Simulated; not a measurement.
# How long does PBE0 take for CH2S2Si?

CH2S2Si has 6 atoms, and is taken here as neutral and with spin multiplicity 1. A geometry optimisation at the PBE0-D4/def2-TZVP level (154 basis functions) finished in 3.2 min, on 2 threads of an Arm Neoverse N1. Every run below took under five minutes.

Neighbour distances at the start: Si–S 1.97 to 2.31 Å, C–S 1.62 Å, S–H 1.43 Å, Si–H 1.51 Å. Geometry optimisation, computed with an electronic-structure code. Settings: def2-TZVP (154 functions). PBE0-D4 took 3.2 min on 2 threads of an Arm Neoverse N1. Result: energy −1124.71805 hartree, dipole 5.00 D.

Neighbour distances at the start: Si–S 1.86 to 1.94 Å, C–S 1.61 Å, S–H 1.36 Å, Si–H 1.48 Å. Geometry optimisation, run with an electronic-structure code. Settings: def2-SVP (78 functions). PBE-D4 took 50 s on 2 threads of an Arm Neoverse N1. Result: energy −1124.09369 hartree, dipole 2.38 D.

The PBE0-D4/def2-TZVP run was launched with `dft run in.yaml --threads 2 --pin off --events-out ev --progress --plain --max-ram 4352MiB`.

Each time is the wall time of a single run on a shared host, where other jobs can slow it. The program was a development build of December 2026, and later builds may differ in speed. Unless noted, its times include a search for a lower state from other starts. The results hold for the settings shown, and need not be converged.
